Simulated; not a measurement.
# InBSi2H3F at 2 levels of theory: results, times and hardware

InBSi2H3F has 8 atoms, and is taken here as neutral and with spin multiplicity 1. A run at the r²SCAN-D4/def2-SVP level (105 basis functions) took 2.8 s, on 2 threads of an Intel Xeon Platinum 8375C (Ice Lake). Every run below took under ten seconds.

Neighbour distances include: In–Si 3.06 Å, In–F 2.14 Å, Si–Si 2.24 Å, B–Si 1.87 Å. Single points, computed with an electronic-structure code. Each one ran with 2 threads of an Intel Xeon Platinum 8375C (Ice Lake).

| Method | Basis | Energy (hartree) | HOMO–LUMO gap (eV) | Wall time | Notes |
| --- | --- | --- | --- | --- | --- |
| r²SCAN-D4 | def2-SVP (105 functions) | −895.23389 | 1.80 | 2.8 s | no search from other starts; core potential |
| HF | STO-3G (58 functions) | −6378.01936 | – | 1.4 s |  |

No ratio is drawn from the two times, since the runs differ in settings.

The r²SCAN-D4/def2-SVP run was launched with `dft run input.yaml --threads 2 --pin off --max-ram 4350MiB --events-out events.jsonl --progress --plain --runs-dir runs`.

Times are wall-clock times, each measured once on a host shared with other jobs, which makes it rough. The program was a development build of December 2026, and later builds may differ in speed. Unless noted, its times include a search for a lower state from other starts. Results belong to these settings; their convergence is not shown here.
